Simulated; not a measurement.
How long does r²SCAN take for C4H4ClN3?

C4H4ClN3 (SMILES C=Cn1ncnc1Cl) has 12 atoms, and is taken here as neutral and with spin multiplicity 1. A run at the r²SCAN-D4/def2-SVP level (136 basis functions) finished in 1.8 s, on 4 threads of an Arm Neoverse V1. Every run below took under ten seconds.

Neighbour distances include: C–Cl 1.69 Å, N–N 1.34 Å, C–N 1.31 to 1.39 Å, C–C 1.32 Å. Single points, computed with an electronic-structure code. Each run used 4 threads of an Arm Neoverse V1.

Method     Basis                     Energy (hartree)  Wall time  Notes
r²SCAN-D4  def2-SVP (136 functions)  −778.66139        1.8 s      no search from other starts
HF         STO-3G (48 functions)     −767.66814        0.20 s

No ratio is drawn from the two times, since the runs differ in settings.

The r²SCAN-D4/def2-SVP run was launched with:
    dft run input.yaml --threads 4 --pin off --max-ram 7830MiB --events-out events.jsonl --progress --plain --runs-dir runs

Each time is the wall time of a single run on a shared host, where other jobs can slow it. The program was a development build of December 2026, and later builds may differ in speed. Unless noted, its times include a search for a lower state from other starts. Results belong to these settings; their convergence is not shown here.
